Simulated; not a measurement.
What PBE and CCSDT(Q) cost for PdO

PdO has 2 atoms, and is taken here as neutral and with spin multiplicity 5, which need not be its ground state. A run at the CCSDT(Q)/def2-TZVPP level (87 basis functions) took 1.9 min, on one NVIDIA H100 GPU and 2 threads of an AMD EPYC 7R13 (Zen 3). Every run below took under five minutes.

Neighbour distances: Pd–O 1.83 Å. Single points, run with an electronic-structure code. Settings: def2-TZVPP (87 functions); unrestricted; core potential.

Method     Energy (hartree)  Correlation energy (hartree)  Dipole (D)  Wall time  Hardware                                            Notes
PBE        −202.95982        –                             –           7.5 s      1 thread, AMD EPYC 7R13 (Zen 3)
r²SCAN     −203.02098        –                             0.22        27 s       1 thread, AMD EPYC 7R13 (Zen 3)                     also forces
HF         −201.81701        –                             –           11 s       1 thread, AMD EPYC 7R13 (Zen 3)
B3LYP      −203.04736        –                             –           2.5 s      1 thread, AMD EPYC 7R13 (Zen 3)
CAM-B3LYP  −202.93095        –                             –           6.5 s      1 thread, AMD EPYC 7R13 (Zen 3)
PBE0       −202.90760        –                             0.30        3.5 s      1 thread, AMD EPYC 7R13 (Zen 3)                     also forces
B2PLYP     −202.76748        –                             –           12 s       1 thread, AMD EPYC 7R13 (Zen 3)                     5 frozen orbitals
RPA@PBE    −202.58492        −0.85492                      –           10 s       1 thread, AMD EPYC 7R13 (Zen 3)                     5 frozen orbitals
CCSD(T)    −202.36962        −0.55260                      –           30 s       1 × NVIDIA H100 + 2 threads, AMD EPYC 7R13 (Zen 3)  5 frozen orbitals; also forces
CCSDT(Q)   −202.37411        −0.55709                      –           1.9 min    1 × NVIDIA H100 + 2 threads, AMD EPYC 7R13 (Zen 3)  5 frozen orbitals

No ratio to PBE is drawn for the higher levels, because of different hardware or settings or searches for a lower state. CCSDT(Q) lies 4.49 millihartree below CCSD(T). The T1 diagnostic reaches 0.093, so coupled cluster is less dependable here than usual.

The CCSDT(Q) run was launched with:
    dft run in.yaml --threads 2 --pin off --events-out ev --progress --plain --max-ram 24576MiB --backend cuda --devices 0, --max-vram 18GiB

Each time is the wall time of a single run on a host shared with other jobs, which makes it rough. Other jobs may have used the GPU too. The program was a development build of December 2026, and later builds may differ in speed. Unless noted, its times include a search for a lower state from other starts. The results hold for the settings shown, and need not be converged.
